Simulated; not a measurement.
What HF and r²SCAN cost for CH5AlSeSn

CH5AlSeSn (SMILES [CH3][Sn]#[Se][AlH2]) has 9 atoms, and is taken here as neutral and with spin multiplicity 1. A run at the r²SCAN-D4/def2-SVP level (115 basis functions) finished in 3.6 s, on 2 threads of an Arm Neoverse V1.

Neighbour distances include: Sn–Se 2.61 Å, Sn–C 2.24 Å, Al–Se 2.30 Å, Al–H 1.54 Å. Single points, run with an electronic-structure code. Hardware for each run: 2 threads of an Arm Neoverse V1.

Method     Basis                     Energy (hartree)  Wall time  Notes
r²SCAN-D4  def2-SVP (115 functions)  −2899.06430       3.6 s      no search from other starts; core potential
HF         STO-3G (64 functions)     −8616.24948       0.79 s

No ratio is drawn from the two times, since the runs differ in settings.

The r²SCAN-D4/def2-SVP run was launched with:
    dft run input.yaml --threads 2 --pin off --max-ram 4350MiB --events-out events.jsonl --progress --plain --runs-dir runs

Times are wall-clock times, each measured once on a host shared with other jobs, which makes it rough. The program was a development build of December 2026, and later builds may differ in speed. Unless noted, its times include a search for a lower state from other starts. The results hold for the settings shown, and need not be converged.
